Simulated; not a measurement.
# Co2S: results and run times by method

Co2S has 3 atoms, and is taken here as neutral and with spin multiplicity 5, which need not be its ground state. A run at the RPA@PBE/def2-TZVP level (127 basis functions) took 26 s, on 4 threads of an Intel Xeon at 2.5 GHz, building on an earlier run. Every run below took under five minutes.

Neighbour distances: Co–Co 2.52 Å, Co–S 2.13 Å. Single points, computed with an electronic-structure code. Settings: def2-TZVP (127 functions); unrestricted; no search from other starts; started from an earlier run. Each run used 4 threads of an Intel Xeon at 2.5 GHz.

| Method | Energy (hartree) | Correlation energy (hartree) | Wall time | Notes |
| --- | --- | --- | --- | --- |
| PBE-D4 | −3163.17279 | – | 19 s |  |
| r²SCAN-D4 | −3163.73764 | – | 22 s |  |
| HF | −3160.30132 | – | 37 s |  |
| BHLYP-D4 | −3163.66761 | – | 33 s |  |
| r²SCAN0-D4 | −3163.62620 | – | 56 s |  |
| ωB97M-V | −3163.59784 | – | 1.9 min |  |
| RPA@PBE | −3161.93032 | −2.06932 | 26 s | 15 frozen orbitals |

No ratio to PBE-D4 is drawn for the higher levels, because of a start from an earlier run. ⟨S²⟩ of the unrestricted determinant reaches 7.00, against 6.00 for a pure spin state.

The RPA@PBE run was launched with `dft run in.yaml --threads 4 --pin off --events-out ev --progress --plain --max-ram 3916MiB`.

Each time is the wall time of a single run on a host shared with other jobs, which makes it rough. The program was a development build of December 2026, and later builds may differ in speed. The results hold for the settings shown, and need not be converged.
